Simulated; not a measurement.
# The cost of calculations on C6H7ClO2

C6H7ClO2 (SMILES COCc1coc(Cl)c1) has 16 atoms, and is taken here as neutral and with spin multiplicity 1. A run at the r²SCAN-D4/def2-SVP level (165 basis functions) finished in 2.5 s, on 4 threads of an Arm Neoverse V1.

Neighbour distances: C–Cl 1.70 Å, C–O 1.34 to 1.41 Å, C–C 1.36 to 1.50 Å, C–H 1.07 to 1.10 Å. Single points, computed with an electronic-structure code. Each run used 4 threads of an Arm Neoverse V1.

| Method | Basis | Energy (hartree) | Wall time | Notes |
| --- | --- | --- | --- | --- |
| r²SCAN-D4 | def2-SVP (165 functions) | −842.78143 | 2.5 s | no search from other starts |
| HF | STO-3G (56 functions) | −830.73717 | 0.28 s |  |

No cost ratio is given, since the runs differ in settings.

The r²SCAN-D4/def2-SVP run was launched with `dft run input.yaml --threads 4 --pin off --max-ram 7830MiB --events-out events.jsonl --progress --plain --runs-dir runs`.

Times are wall-clock times, each measured once on a shared host, where other jobs can slow it. The program was a development build of December 2026, and later builds may differ in speed. Unless noted, its times include a search for a lower state from other starts. Results belong to these settings; their convergence is not shown here.
